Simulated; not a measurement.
What PBE and CCSD(T) cost for K4Na4

K4Na4 has 8 atoms, and is taken here as neutral and with spin multiplicity 1. A run at the CCSD(T)/def2-SVP level (156 basis functions) took 3.3 min, on 4 threads of an Arm Neoverse N1, building on an earlier run.

Neighbour distances: K–K 4.56 to 4.57 Å, K–Na 3.76 to 4.11 Å, Na–Na 3.47 to 4.10 Å. Single points, run with an electronic-structure code. Settings: no search from other starts; started from an earlier run. Each one ran with 4 threads of an Arm Neoverse N1.

Method   Basis                      Energy (hartree)  Correlation energy (hartree)  HOMO–LUMO gap (eV)  Dipole (D)  Wall time  Notes
PBE      def2-TZVP (260 functions)  −3047.58637       –                             0.81                3.20        16 s       also forces
r²SCAN   def2-TZVP (260 functions)  −3048.62156       –                             0.86                –           34 s
B3LYP    def2-TZVP (260 functions)  −3049.00737       –                             1.40                –           25 s
BHLYP    def2-TZVP (260 functions)  −3048.88096       –                             2.27                –           31 s
PBE0     def2-TZVP (260 functions)  −3047.82489       –                             1.55                –           28 s
CCSD(T)  def2-SVP (156 functions)   −3043.86158       −0.36269                      –                   –           3.3 min    24 frozen orbitals

No ratio to PBE/def2-TZVP is drawn for the higher levels, since the runs differ in settings.

The CCSD(T)/def2-SVP run was launched with:
    dft run in.yaml --threads 4 --pin off --events-out ev --progress --plain --max-ram 4787MiB

Each time is the wall time of a single run on a host shared with other jobs, which makes it rough. The program was a development build of December 2026, and later builds may differ in speed. The results hold for the settings shown, and need not be converged.
